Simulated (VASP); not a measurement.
# AcAg: results and run times by method

The system is a crystal of composition AcAg. A run at the r²SCAN level (2 atoms, 8×8×8 k mesh) finished in 3.0 min in VASP, with 1 MPI rank on an Intel Xeon. Every run below took under five minutes.

Cell: 2 atoms, space group Pm-3m, edges of 3.974 Å, angles of 90°, 31.38 Å³ per atom. Single points, computed with VASP 6.6.1. Settings: no spin polarisation. Each run used 1 MPI rank on an Intel Xeon.
- PBE (plane waves to 500 eV with PAW (Ac, Ag); 6×6×6 mesh): 14 s; no gap, pressure 0.0 GPa
- r²SCAN (plane waves to 800 eV with PAW (Ac, Ag); 8×8×8 mesh): 3.0 min; no gap, pressure −0.9 GPa

No ratio is drawn from the two times, since the runs differ in settings. The time of r²SCAN includes a first step with PBE, which took 40 s.

Each step of the r²SCAN run was launched with `mpirun -np 1 vasp_std > vasp.out`.

Each time is the wall time of a single run on a host shared with other jobs, which makes it rough. The results hold for the settings shown, and need not be converged.
